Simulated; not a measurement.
Timings for ZnBHF: PBE, CCSD(T) and more

ZnBHF has 4 atoms, and is taken here as neutral and with spin multiplicity 2. A run at the CCSD(T)/def2-TZVPP level (140 basis functions) took 97 s, on 2 threads of an Arm Neoverse V2. Every run below took under five minutes.

Neighbour distances: Zn–B 2.27 Å, F–H 0.95 Å. No bond of normal length joins ZnB and HF, which come within 2.04 Å. Single points, run with an electronic-structure code. Settings: def2-TZVPP (140 functions); unrestricted. Each one ran with 2 threads of an Arm Neoverse V2.

Method     Energy (hartree)  Correlation energy (hartree)  Wall time  Notes
PBE-D4     −1904.17662       –                             5.5 s
r²SCAN-D4  −1904.49562       –                             20 s
B3LYP-D4   −1904.63862       –                             9.5 s
PBE0-D4    −1904.19100       –                             10 s
ωB97M-V    −1904.42916       –                             34 s
CCSD(T)    −1903.23031       −0.81938                      97 s       11 frozen orbitals

No ratio to PBE-D4 is drawn for the higher levels, because of different settings or searches for a lower state. ⟨S²⟩ of the unrestricted determinant reaches 1.45, against 0.75 for a pure spin state. The T1 diagnostic reaches 0.055, so coupled cluster is less dependable here than usual.

The CCSD(T) run was launched with:
    dft run in.yaml --threads 2 --pin off --events-out ev --progress --plain --max-ram 4352MiB

Times are wall-clock times, each measured once on a host shared with other jobs, which makes it rough. The program was a development build of December 2026, and later builds may differ in speed. Unless noted, its times include a search for a lower state from other starts. The results hold for the settings shown, and need not be converged.
